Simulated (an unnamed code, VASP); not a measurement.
# How long does HSE06 take for CsHgBr3?

The system is a crystal of composition CsHgBr3. A run at the HSE06 level (5 atoms, 2×2×2 k mesh) needed 22 s in the unnamed code, on 4 threads of an Arm Neoverse V2.

Cell: 5 atoms, space group Pm-3m, edges of 5.598 Å, angles of 90°, 35.08 Å³ per atom. Single points with forces and stress, run with the unnamed code. Settings: no spin polarisation.

| Method | Basis | k mesh | Gap (eV) | Pressure (GPa) | Wall time | Hardware | Notes |
| --- | --- | --- | --- | --- | --- | --- | --- |
| PBE | PAW, 420 eV | 6×6×6 | none | 1.1 | 4.9 s | 2 threads, AMD EPYC 7R13 (Zen 3) | also bands on a path |
| r²SCAN | PAW, 500 eV | 6×6×6 | none | 0.1 | 6.5 s | 2 threads, AMD EPYC 7R13 (Zen 3) | also bands on a path |
| HSE06 | PAW, 420 eV | 2×2×2 | none | 0.2 | 22 s | 4 threads, Arm Neoverse V2 |  |

No ratio to PBE is drawn for r²SCAN or HSE06, since the runs differ in hardware or settings.

Starting cell: 5 atoms, space group Pm-3m, edges of 5.770 Å, angles of 90°, 38.42 Å³ per atom. Relaxations of cell and atoms, computed with VASP 6.6.1. Settings: no spin polarisation.

| Method | Basis | k mesh | Relaxed volume (Å³/atom) | Gap (eV) |
| --- | --- | --- | --- | --- |
| LDA | PAW (Br, Cs_sv, Hg), 600 eV | 6×6×6 | 32.49 | none |
| r²SCAN | PAW (Br, Cs_sv, Hg), 550 eV | 8×8×8 | 35.32 | none |

The HSE06 run was launched with `dft run input.yaml --threads 4 --pin off --max-ram 4608MiB --backend cpu --events-out ev --progress --plain --runs-dir out`.

Each time is the wall time of a single run on a host shared with other jobs, which makes it rough. The times of the unnamed code are those of a development build of December 2026. The 2×2×2 mesh is coarse, and a denser one would cost more. Results belong to these settings; their convergence is not shown here.
